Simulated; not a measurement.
C3H5NO: results and run times by method

C3H5NO (SMILES CC(N)=C=O) has 10 atoms, and is taken here as neutral and with spin multiplicity 1. A run at the CCSD(T)/def2-TZVPP level (225 basis functions) needed 3.3 min, on 2 threads of an Arm Neoverse V1. Every run below took under five minutes.

Neighbour distances include: C–O 1.16 Å, C–N 1.43 Å, C–C 1.32 to 1.50 Å, N–H 1.01 Å. Single points, run with an electronic-structure code. Each one ran with 2 threads of an Arm Neoverse V1.

Method      Basis                       Energy (hartree)  Correlation energy (hartree)  HOMO–LUMO gap (eV)  Dipole (D)  Wall time  Notes
BLYP-D4     def2-TZVPP (225 functions)  −247.30166        –                             3.19                –           3.1 s
revPBE-D4   def2-TZVPP (225 functions)  −247.31479        –                             3.21                –           3.1 s
B97M-V      def2-TZVPP (225 functions)  −247.33101        –                             3.83                –           13 s
r²SCAN-D4   def2-TZVPP (225 functions)  −247.22378        –                             3.61                1.17        6.5 s      also forces
HSE06-D4    def2-TZVPP (225 functions)  −247.06614        –                             4.73                –           4.2 s
PBE0-D4     def2-TZVPP (225 functions)  −247.07926        –                             5.52                –           3.8 s
r²SCANh-D4  def2-TZVPP (225 functions)  −247.20864        –                             4.49                –           7.0 s
PBE-QIDH    def2-TZVPP (225 functions)  −247.03170        –                             –                   –           10 s       5 frozen orbitals
MP2         def2-QZVPP (435 functions)  −246.87469        −0.98402                      –                   –           33 s       5 frozen orbitals
RPA@PBE     def2-TZVPP (225 functions)  −247.27936        −1.45571                      –                   –           9.5 s      5 frozen orbitals
CCSD(T)     def2-TZVPP (225 functions)  −246.86416        −0.98463                      –                   –           3.3 min    5 frozen orbitals

At the same numerical settings on the same kind of machine, PBE-QIDH/def2-TZVPP took about 3.3 times as long as BLYP-D4/def2-TZVPP, RPA@PBE/def2-TZVPP about 3.1 times and CCSD(T)/def2-TZVPP about 64 times. No ratio to BLYP-D4/def2-TZVPP is drawn for r²SCAN-D4/def2-TZVPP or MP2/def2-QZVPP, since the runs differ in settings.

The CCSD(T)/def2-TZVPP run was launched with:
    dft run in.yaml --threads 2 --pin off --events-out ev --progress --plain --max-ram 4352MiB

Each time is the wall time of a single run on a host shared with other jobs, which makes it rough. The times of the program are those of a development build of December 2026. Unless noted, its times include a search for a lower state from other starts. The results hold for the settings shown, and need not be converged.
